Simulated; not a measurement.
How long does r²SCAN take for Eu?

The system is a crystal of composition Eu. A run at the r²SCAN level (1 atom, 11×11×11 k mesh) took 22 s, on 1 thread of an Arm Neoverse V2. Every run below took under a minute.

Cell: 1 atom, space group Pm-3m, edges of 3.493 Å, angles of 90°, 42.62 Å³ per atom. Single points with forces, stress and bands on a path, run with an electronic-structure code. Settings: an 11×11×11 k mesh; spin-polarised. Each one ran with 1 thread of an Arm Neoverse V2.

Method  Basis              Gap (eV)  Pressure (GPa)  Net moment (μB)  Wall time  Notes
LDA     all-electron LAPW  none      −2.3            7.27             24 s
PBEsol  all-electron LAPW  none      −1.2            7.24             27 s
r²SCAN  PAW, 500 eV        none      −0.2            7.17             22 s       also field gradients

No ratio to LDA is drawn for r²SCAN, since the runs differ in settings.

The r²SCAN run was launched with:
    dft run input.yaml --threads 1 --pin off --max-ram 3072MiB --backend cpu --events-out ev --progress --plain --runs-dir out

Each time is the wall time of a single run on a shared host, where other jobs can slow it. The times of the program are those of a development build of December 2026. With spin, its times can include a search for a lower state. Results belong to these settings; their convergence is not shown here.
